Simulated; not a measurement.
# How long does CCSD(T) take for CH7BBrN?

CH7BBrN has 11 atoms, and is taken here as neutral and with spin multiplicity 1. A run at the CCSD(T)/def2-TZVPP level (239 basis functions) finished in 56 s, on 8 threads of a virtual AMD Turin.

Neighbour distances include: C–N 1.45 Å, B–N 1.39 Å, Br–H 1.44 Å, N–H 1.01 Å. No bond of normal length joins CH6BN and HBr, which come within 2.16 Å. The geometry need not be a minimum. Single points, computed with an electronic-structure code. Each run used 8 threads of a virtual AMD Turin.

| Method | Basis | Energy (hartree) | Correlation energy (hartree) | HOMO–LUMO gap (eV) | Wall time | Notes |
| --- | --- | --- | --- | --- | --- | --- |
| BLYP-D4 | def2-TZVPP (239 functions) | −2696.12619 | – | – | 1.5 s |  |
| PBE-D4 | def2-TZVPP (239 functions) | −2695.59181 | – | – | 1.4 s |  |
| B97M-V | def2-TZVPP (239 functions) | −2695.68664 | – | – | 3.1 s |  |
| r²SCAN-D4 | def2-TZVPP (239 functions) | −2696.05697 | – | – | 2.1 s |  |
| HF | STO-3G (40 functions) | −2664.26888 | – | – | 0.25 s |  |
| B3LYP-D4 | def2-TZVPP (239 functions) | −2696.20506 | – | – | 1.8 s |  |
| PBE0-D4 | def2-TZVPP (239 functions) | −2695.70150 | – | 8.06 | 1.6 s |  |
| ωB97M-V | def2-TZVPP (239 functions) | −2695.93255 | – | – | 3.3 s |  |
| B2PLYP | def2-TZVPP (239 functions) | −2695.65377 | – | – | 3.3 s | 12 frozen orbitals |
| MP2 | def2-QZVPP (470 functions) | −2694.76910 | −1.14555 | – | 12 s | 12 frozen orbitals |
| RPA@PBE | def2-TZVPP (239 functions) | −2694.82378 | −1.30068 | – | 3.1 s | 12 frozen orbitals |
| CCSD(T) | def2-TZVPP (239 functions) | −2694.43376 | −0.86587 | – | 56 s | 12 frozen orbitals |

With matching settings and hardware, B2PLYP/def2-TZVPP took about 2.3 times as long as PBE-D4/def2-TZVPP, RPA@PBE/def2-TZVPP about 2.2 times and CCSD(T)/def2-TZVPP about 39 times. No ratio to PBE-D4/def2-TZVPP is drawn for MP2/def2-QZVPP, since the runs differ in settings.

The CCSD(T)/def2-TZVPP run was launched with `dft run in.yaml --threads 8 --pin off --events-out ev --progress --plain --max-ram 19148MiB`.

Times are wall-clock times, each measured once on a host shared with other jobs, which makes it rough. The times of the program are those of a development build of December 2026. Unless noted, its times include a search for a lower state from other starts. Results belong to these settings; their convergence is not shown here.
